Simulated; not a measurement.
# The cost of calculations on GaCl3

GaCl3 has 4 atoms, and is taken here as neutral and with spin multiplicity 1. A run at the CCSD(T)/def2-TZVPP level (174 basis functions) needed 39 s, on 4 threads of an Arm Neoverse V1, building on an earlier run. Every run below took under a minute.

Neighbour distances: Ga–Cl 2.17 to 2.34 Å, Cl–Cl 2.28 Å. Single points, computed with an electronic-structure code. Settings: no search from other starts; started from an earlier run. Each run used 4 threads of an Arm Neoverse V1.
- PBE-D4 (def2-TZVP, 159 functions; also forces): 1.4 s; energy −3304.70160 hartree, HOMO–LUMO gap 2.05 eV, dipole 3.76 D
- r²SCAN-D4 (def2-TZVP, 159 functions): 3.0 s; energy −3305.43634 hartree, HOMO–LUMO gap 2.31 eV
- BHLYP-D4 (def2-TZVP, 159 functions): 2.1 s; energy −3305.49984 hartree, HOMO–LUMO gap 4.93 eV
- PBE0-D4 (def2-TZVP, 159 functions): 2.0 s; energy −3304.82890 hartree, HOMO–LUMO gap 3.59 eV
- ωB97M-V (def2-TZVP, 159 functions): 5.5 s; energy −3305.34899 hartree, HOMO–LUMO gap 6.86 eV
- CCSD(T) (def2-TZVPP, 174 functions; 24 frozen orbitals): 39 s; energy −3302.66763 hartree, correlation energy −0.88338 hartree

No ratio to PBE-D4/def2-TZVP is drawn for the higher levels, since the runs differ in settings.

The CCSD(T)/def2-TZVPP run was launched with `dft run in.yaml --threads 4 --pin off --events-out ev --progress --plain --max-ram 3916MiB`.

Times are wall-clock times, each measured once on a host shared with other jobs, which makes it rough. The program was a development build of December 2026, and later builds may differ in speed. Results belong to these settings; their convergence is not shown here.
